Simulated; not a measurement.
What LDA and CCSD(T) cost for CH5BOSSi

CH5BOSSi has 10 atoms, and is taken here as neutral and with spin multiplicity 1. A run at the CCSD(T)/def2-TZVPP level (247 basis functions) finished in 1.7 min, on 4 threads of an Arm Neoverse V2.

Neighbour distances include: C–S 1.75 Å, B–Si 1.87 Å, C–O 1.34 Å, B–C 1.49 Å. Single points, run with an electronic-structure code. Hardware for each run: 4 threads of an Arm Neoverse V2.

Method     Basis                       Energy (hartree)  Correlation energy (hartree)  HOMO–LUMO gap (eV)  Dipole (D)  Wall time  Notes
LDA        def2-TZVPP (247 functions)  −825.16275        –                             1.88                –           1.2 s
revPBE-D4  def2-TZVPP (247 functions)  −828.73938        –                             1.91                –           2.1 s
B97M-V     def2-TZVPP (247 functions)  −828.69532        –                             2.09                –           7.5 s
r²SCAN-D4  def2-TZVPP (247 functions)  −828.75110        –                             2.09                2.90        4.5 s      also forces
HSE06-D4   def2-TZVPP (247 functions)  −828.43834        –                             2.59                –           3.0 s
PBE0-D4    def2-TZVPP (247 functions)  −828.45968        –                             3.33                –           2.7 s
ωB97X-V    def2-TZVPP (247 functions)  −828.71587        –                             7.05                –           7.0 s
PBE-QIDH   def2-TZVPP (247 functions)  −828.25122        –                             –                   –           4.4 s      13 frozen orbitals
MP2        def2-QZVPP (461 functions)  −827.66898        −0.87520                      –                   –           20 s       13 frozen orbitals
RPA@PBE    def2-TZVPP (247 functions)  −828.06363        −1.36343                      –                   –           4.5 s      13 frozen orbitals
CCSD(T)    def2-TZVPP (247 functions)  −827.66753        −0.90019                      –                   –           1.7 min    13 frozen orbitals

With matching settings and hardware, PBE-QIDH/def2-TZVPP took about 3.6 times as long as LDA/def2-TZVPP, RPA@PBE/def2-TZVPP about 3.7 times and CCSD(T)/def2-TZVPP about 82 times. No ratio to LDA/def2-TZVPP is drawn for r²SCAN-D4/def2-TZVPP or MP2/def2-QZVPP, since the runs differ in settings.

The CCSD(T)/def2-TZVPP run was launched with:
    dft run in.yaml --threads 4 --pin off --events-out ev --progress --plain --max-ram 10444MiB

Each time is the wall time of a single run on a shared host, where other jobs can slow it. The times of the program are those of a development build of December 2026. Unless noted, its times include a search for a lower state from other starts. Results belong to these settings; their convergence is not shown here.
